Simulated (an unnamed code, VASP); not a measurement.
# BaSr3O4 at 2 levels of theory: results, times and hardware

The system is a crystal of composition BaSr3O4. A relaxation of cell and atoms at the r²SCAN+rVV10 level (8 atoms, 4×4×6 k mesh) needed 66 min in VASP, with 1 MPI rank on an AMD EPYC (Zen 5).

Starting cell: 8 atoms, space group Cmmm, edges of 6.395, 6.395 and 3.686 Å, angles of 90°, 90° and 109.4°, 17.78 Å³ per atom. Relaxation of cell and atoms, computed with VASP 6.6.1. Settings: plane waves to 660 eV with PAW (Ba_sv, O, Sr_sv); a 4×4×6 k mesh; no spin polarisation. r²SCAN+rVV10 took 66 min with 1 MPI rank on an AMD EPYC (Zen 5). Result: relaxed volume 18.20 Å³/atom, gap 3.05 eV.

The time of r²SCAN+rVV10 includes a first relaxation with PBE, which took 12 min.

Starting cell: 8 atoms, space group Cmmm, edges of 6.510, 6.510 and 3.790 Å, angles of 90°, 90° and 109.7°, 18.90 Å³ per atom. Relaxation of cell and atoms, computed with the unnamed code. Further output: fields on a grid. Settings: plane waves to 420 eV with PAW; a 4×4×6 k mesh; no spin polarisation. PBEsol result: relaxed volume 17.78 Å³/atom, gap 2.60 eV.

Each step of the r²SCAN+rVV10 run was launched with `mpirun -np 1 vasp_std > vasp.out`.

Each time is the wall time of a single run on a shared host, where other jobs can slow it. Gaps are read on the k mesh, which can miss the band edges. Results belong to these settings; their convergence is not shown here.
